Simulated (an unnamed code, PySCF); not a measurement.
# How long does PBE0 take for MgClF?

MgClF has 3 atoms, and is taken here as neutral and with spin multiplicity 3, which need not be its ground state. A run at the PBE0-D4/def2-TZVPP level (105 basis functions) needed 81 s in PySCF, on 1 thread of an Intel Xeon at 2.5 GHz (Skylake/Cascade Lake).

Neighbour distances: Mg–Cl 2.19 Å, Mg–F 1.75 Å. Single point, run with PySCF 2.14.0. Settings: def2-TZVPP (105 functions); unrestricted; density fitting. PBE0-D4 took 81 s on 1 thread of an Intel Xeon at 2.5 GHz (Skylake/Cascade Lake). Result: energy −759.75253 hartree, dipole 3.81 D.

Another geometry was used too. Neighbour distances: Mg–Cl 2.53 Å, Mg–F 1.57 Å. The geometry need not be a minimum. Single point, run with the unnamed code. Settings: pcseg-2 (83 functions); unrestricted; r²SCAN50. Result: energy −759.97372 hartree.

The PBE0-D4/def2-TZVPP run was launched with `python input.py`.

Each time is the wall time of a single run on a host shared with other jobs, which makes it rough. The unnamed code was a development build of December 2026. Results belong to these settings; their convergence is not shown here.
